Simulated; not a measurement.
# Timings for C5H7FOSi: HF and r²SCAN

C5H7FOSi (SMILES Cc1c(F)coc1[SiH3]) has 15 atoms, and is taken here as neutral and with spin multiplicity 1. A run at the r²SCAN-D4/def2-SVP level (151 basis functions) finished in 2.4 s, on 4 threads of an Arm Neoverse V1. Every run below took under ten seconds.

Neighbour distances include: Si–C 1.87 Å, C–F 1.34 Å, C–O 1.34 to 1.36 Å, C–C 1.36 to 1.49 Å. Single points, computed with an electronic-structure code. Each one ran with 4 threads of an Arm Neoverse V1.
- r²SCAN-D4 (def2-SVP, 151 functions; no search from other starts): 2.4 s; energy −658.67887 hartree
- HF (STO-3G, 51 functions): 0.24 s; energy −648.57699 hartree

No cost ratio is given, since the runs differ in settings.

The r²SCAN-D4/def2-SVP run was launched with `dft run input.yaml --threads 4 --pin off --max-ram 7830MiB --events-out events.jsonl --progress --plain --runs-dir runs`.

Each time is the wall time of a single run on a host shared with other jobs, which makes it rough. The times of the program are those of a development build of December 2026. Unless noted, its times include a search for a lower state from other starts. The results hold for the settings shown, and need not be converged.
